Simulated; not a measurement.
C3H8AlCl at 8 levels of theory: results, times and hardware

C3H8AlCl has 13 atoms, and is taken here as neutral and with spin multiplicity 1. A run at the CCSD(T)/def2-TZVPP level (289 basis functions) finished in 4.5 min, on 4 threads of an Arm Neoverse V1. Every run below took under five minutes.

Neighbour distances include: Al–Cl 2.41 Å, C–Cl 1.90 Å, Al–C 1.97 Å, C–C 1.50 to 1.52 Å. Single points, run with an electronic-structure code. Hardware for each run: 4 threads of an Arm Neoverse V1.

Method     Basis                       Energy (hartree)  Correlation energy (hartree)  HOMO–LUMO gap (eV)  Dipole (D)  Wall time  Notes
PBE-D4     def2-TZVPP (289 functions)  −821.33059        –                             4.90                2.13        3.6 s      also forces
r²SCAN-D4  def2-TZVPP (289 functions)  −821.68971        –                             5.48                2.20        7.0 s      also forces
PBE0-D4    def2-TZVPP (289 functions)  −821.41323        –                             7.07                –           4.4 s
ωB97M-V    def2-TZVPP (289 functions)  −821.70709        –                             10.88               2.11        16 s       also forces
ωB97X-V    def2-TZVPP (289 functions)  −821.68097        –                             11.34               –           11 s
B2PLYP     def2-TZVPP (289 functions)  −821.45490        –                             –                   –           8.5 s      13 frozen orbitals
MP2        def2-QZVPP (551 functions)  −820.61686        −0.85825                      –                   –           38 s       13 frozen orbitals
CCSD(T)    def2-TZVPP (289 functions)  −820.62984        −0.89665                      –                   –           4.5 min    13 frozen orbitals

At the same numerical settings on the same kind of machine, r²SCAN-D4/def2-TZVPP took about 1.9 times as long as PBE-D4/def2-TZVPP, and ωB97M-V/def2-TZVPP about 4.3 times. No ratio to PBE-D4/def2-TZVPP is drawn for the other higher levels, since the runs differ in settings.

The CCSD(T)/def2-TZVPP run was launched with:
    dft run in.yaml --threads 4 --pin off --events-out ev --progress --plain --max-ram 10444MiB

Each time is the wall time of a single run on a host shared with other jobs, which makes it rough. The program was a development build of December 2026, and later builds may differ in speed. Unless noted, its times include a search for a lower state from other starts. The results hold for the settings shown, and need not be converged.
